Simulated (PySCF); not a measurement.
# How long does PBE0 take for C6H7NO?

C6H7NO (SMILES C#CC1(C(N)=O)CC1) has 15 atoms, and is taken here as neutral and with spin multiplicity 1. A TDDFT calculation at the PBE0/def2-SVPD level (219 basis functions) needed 62 s in PySCF, on 1 thread of an Arm Neoverse N1.

Neighbour distances include: C–O 1.21 Å, C–N 1.35 Å, C–C 1.20 to 1.52 Å, N–H 1.01 Å. TDDFT calculation with polarisability, run with PySCF 2.14.0 (with in-house routines). Settings: def2-SVPD (219 functions); density fitting. PBE0 (6 singlets and 2 triplets) took 62 s on 1 thread of an Arm Neoverse N1. Result: lowest singlet excitation 5.82 eV, HOMO–LUMO gap 7.80 eV.

Another geometry was used too. Neighbour distances include: C–O 1.22 Å, C–N 1.35 Å, C–C 1.21 to 1.52 Å, N–H 1.01 Å. TDDFT calculation with polarisability, run with PySCF 2.14.0 (with in-house routines). Settings: def2-SVPD (219 functions); density fitting; continuum solvent, acetone. ωB97X-D (6 singlets) took 26 s on 1 thread of an Intel Xeon 6975P-C (Granite Rapids). Result: lowest singlet excitation 6.11 eV, HOMO–LUMO gap 11.49 eV.

Times are wall-clock times, each measured once on a host shared with other jobs, which makes it rough. The results hold for the settings shown, and need not be converged.
